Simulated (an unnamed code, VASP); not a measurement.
# What PBEsol and HSE06 cost for Cs6B2Pb8Br24

The system is a supercell of composition Cs6B2Pb8Br24. A run at the HSE06 level (40 atoms, 1×1×1 shifted k mesh) took 8.4 min in VASP, with 4 MPI ranks on an Intel Xeon Platinum 8488C (Sapphire Rapids).

Cell: 40 atoms, edges of 11.763 Å, angles of 90°, 40.69 Å³ per atom. Single points with forces and stress, computed with VASP 6.6.1. Settings: a 1×1×1 shifted k mesh; no spin polarisation; symmetry off.
- PBEsol (plane waves to 520 eV with PAW (B, Br, Cs_sv, Pb_d)): 56 min with 1 MPI rank on an AMD EPYC 7R13 (Zen 3); gap 1.85 eV, pressure −0.5 GPa, largest force 0.042 eV/Å
- HSE06 (plane waves to 420 eV with PAW (B, Br, Cs_sv, Pb_d); PRECFOCK = Fast): 8.4 min with 4 MPI ranks on an Intel Xeon Platinum 8488C (Sapphire Rapids); gap 3.02 eV, pressure 0.4 GPa, largest force 0.202 eV/Å

No ratio is drawn from the two times, since the runs differ in hardware and settings. The time of HSE06 includes a first step with PBE, which took 96 s.

The cell is the same as above. Single point with forces, populations and analysis of states, run with the unnamed code. Settings: plane waves to 420 eV with PAW; a 1×1×1 shifted k mesh; no spin polarisation; symmetry off. HSE06 result: gap 3.01 eV, largest force 0.207 eV/Å.

Each step of the HSE06 (VASP) run was launched with `mpirun -np 4 vasp_std > vasp.out`.

Times are wall-clock times, each measured once on a shared host, where other jobs can slow it. Gaps lie between the cell's highest filled and lowest empty level on the k mesh. Results belong to these settings; their convergence is not shown here.
